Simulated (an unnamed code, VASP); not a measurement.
# PBEsol and r²SCAN for LiPdCl3

The system is a crystal of composition LiPdCl3. A relaxation of cell and atoms at the r²SCAN+rVV10 level (5 atoms, 6×6×6 k mesh) finished in 1.9 min in the unnamed code, on 2 threads of an Arm Neoverse N1.

Starting cell: 5 atoms, space group R3m, edges of 4.881 Å, angles of 88.4°, 23.22 Å³ per atom. Relaxation of cell and atoms, run with the unnamed code. Settings: plane waves to 500 eV with PAW; a 6×6×6 k mesh; no spin polarisation. r²SCAN+rVV10 took 1.9 min on 2 threads of an Arm Neoverse N1. Result: relaxed volume 23.49 Å³/atom, no gap.

Starting cell: 5 atoms, space group R3m, edges of 4.841 Å, angles of 89.8°, 22.70 Å³ per atom. Relaxation of cell and atoms, computed with VASP 6.6.1. Settings: plane waves to 750 eV with PAW (Cl, Li_sv, Pd); a 4×4×4 k mesh; no spin polarisation; PBEsol. Result: relaxed volume 23.20 Å³/atom, no gap.

The r²SCAN+rVV10 run was launched with `dft run input.yaml --threads 2 --pin off --max-ram 2211MiB --backend cpu --events-out ev --progress --plain --runs-dir out`.

Times are wall-clock times, each measured once on a shared host, where other jobs can slow it. The unnamed code was a development build of December 2026, and later builds may differ in speed. The results hold for the settings shown, and need not be converged.
